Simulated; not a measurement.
# How long does r²SCAN take for CH2BOZn?

CH2BOZn (SMILES B[C](=O)[Zn]) has 6 atoms, and is taken here as neutral and with spin multiplicity 2. A run at the r²SCAN-D4/def2-SVP level (83 basis functions) needed 2.4 s, on 2 threads of an Arm Neoverse V2. Every run below took under ten seconds.

Neighbour distances: Zn–C 2.21 Å, C–O 1.20 Å, B–C 1.47 Å, B–H 1.17 Å. Single points, run with an electronic-structure code. Settings: unrestricted. Each run used 2 threads of an Arm Neoverse V2.
- r²SCAN-D4 (def2-SVP, 83 functions; no search from other starts): 2.4 s; energy −1918.24843 hartree
- HF (STO-3G, 35 functions): 5.4 s; energy −1894.14523 hartree

No cost ratio is given, since the runs differ in settings. ⟨S²⟩ of the unrestricted determinant reaches 2.71, against 0.75 for a pure spin state.

The r²SCAN-D4/def2-SVP run was launched with `dft run input.yaml --threads 2 --pin off --max-ram 4350MiB --events-out events.jsonl --progress --plain --runs-dir runs`.

Each time is the wall time of a single run on a shared host, where other jobs can slow it. The times of the program are those of a development build of December 2026. Unless noted, its times include a search for a lower state from other starts. Results belong to these settings; their convergence is not shown here.
